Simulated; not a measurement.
# Si2N2HF: results and run times by method

Si2N2HF (SMILES N#[Si]N=[SiH]F) has 6 atoms, and is taken here as neutral and with spin multiplicity 1. A run at the r²SCAN-D4/def2-SVP level (83 basis functions) took 1.4 s, on 2 threads of an Arm Neoverse V2. Every run below took under ten seconds.

Neighbour distances: Si–F 1.60 Å, Si–N 1.56 to 1.69 Å, Si–H 1.44 Å. Single points, computed with an electronic-structure code. Each one ran with 2 threads of an Arm Neoverse V2.
- r²SCAN-D4 (def2-SVP, 83 functions; no search from other starts): 1.4 s; energy −788.37141 hartree, HOMO–LUMO gap 2.42 eV
- HF (STO-3G, 34 functions): 0.14 s; energy −777.07248 hartree

No cost ratio is given, since the runs differ in settings.

The r²SCAN-D4/def2-SVP run was launched with `dft run input.yaml --threads 2 --pin off --max-ram 4350MiB --events-out events.jsonl --progress --plain --runs-dir runs`.

Times are wall-clock times, each measured once on a host shared with other jobs, which makes it rough. The program was a development build of December 2026, and later builds may differ in speed. Unless noted, its times include a search for a lower state from other starts. Results belong to these settings; their convergence is not shown here.
